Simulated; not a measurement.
# How long does r²SCAN take for Si2PH2F?

Si2PH2F (SMILES F[Si][SiH]=P) has 6 atoms, and is taken here as neutral and with spin multiplicity 1. A run at the r²SCAN-D4/def2-SVP level (78 basis functions) finished in 1.7 s, on 1 thread of an Intel Xeon at 2.7 GHz.

Neighbour distances include: Si–P 2.13 Å, Si–Si 2.25 Å, Si–F 1.65 Å, P–H 1.38 Å. Single points, computed with an electronic-structure code. Each one ran with 1 thread of an Intel Xeon at 2.7 GHz.

| Method | Basis | Energy (hartree) | HOMO–LUMO gap (eV) | Wall time | Notes |
| --- | --- | --- | --- | --- | --- |
| r²SCAN-D4 | def2-SVP (78 functions) | −1020.86370 | 1.80 | 1.7 s | no search from other starts |
| HF | STO-3G (34 functions) | −1007.19944 | – | 0.24 s |  |

No ratio is drawn from the two times, since the runs differ in settings.

The r²SCAN-D4/def2-SVP run was launched with `dft run input.yaml --threads 1 --pin off --max-ram 2610MiB --events-out events.jsonl --progress --plain --runs-dir runs`.

Times are wall-clock times, each measured once on a shared host, where other jobs can slow it. The times of the program are those of a development build of December 2026. Unless noted, its times include a search for a lower state from other starts. Results belong to these settings; their convergence is not shown here.
